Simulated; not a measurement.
KLaSe2: results and run times by method

The system is a crystal of composition KLaSe2. A run at the HSE06 level (8 atoms, 4×4×4 k mesh) needed 3.3 min, on one NVIDIA H100 GPU and 2 threads of an AMD EPYC 7R13 (Zen 3). Every run below took under five minutes.

Cell: 8 atoms, space group I4_1/amd, edges of 7.831 Å, angles of 133.1°, 133.1° and 68.6°, 31.46 Å³ per atom. Single points with forces, stress and bands on a path, run with an electronic-structure code. Settings: no spin polarisation.

Method  Basis        k mesh  Gap (eV)  Pressure (GPa)  Largest force (eV/Å)  Wall time  Hardware                                            Notes
PBE     PAW, 420 eV  6×6×6   2.00      0.4             0.035                 20 s       2 threads, AMD EPYC 7R13 (Zen 3)
r²SCAN  PAW, 500 eV  6×6×6   2.35      0.0             0.003                 28 s       2 threads, AMD EPYC 7R13 (Zen 3)                    also fields on a grid
HSE06   PAW, 420 eV  4×4×4   2.71      −0.1            0.056                 3.3 min    1 × NVIDIA H100 + 2 threads, AMD EPYC 7R13 (Zen 3)
PBE0    PAW, 420 eV  4×4×4   3.39      −0.1            0.051                 4.4 min    1 × NVIDIA H100 + 2 threads, AMD EPYC 7R13 (Zen 3)  also fields on a grid

No ratio to PBE is drawn for r²SCAN, HSE06 or PBE0, since the runs differ in hardware or settings.

Starting cell: 8 atoms, space group I4_1/amd, edges of 7.884 Å, angles of 133.3°, 133.3° and 68.2°, 31.90 Å³ per atom. Relaxation of cell and atoms, run with an electronic-structure code. Settings: plane waves to 500 eV with PAW; a 6×6×6 k mesh; no spin polarisation. r²SCAN took 90 s on 2 threads of an AMD EPYC 7R13 (Zen 3). Result: relaxed volume 31.46 Å³/atom, gap 2.35 eV.

The r²SCAN (relaxation) run was launched with:
    dft run input.yaml --threads 2 --pin off --max-ram 20275MiB --backend cpu --events-out ev --progress --plain --runs-dir out

Each time is the wall time of a single run on a host shared with other jobs, which makes it rough. Other jobs may have used the GPU too. The program was a development build of December 2026, and later builds may differ in speed. Gaps are read on the k mesh, which can miss the band edges. The results hold for the settings shown, and need not be converged.
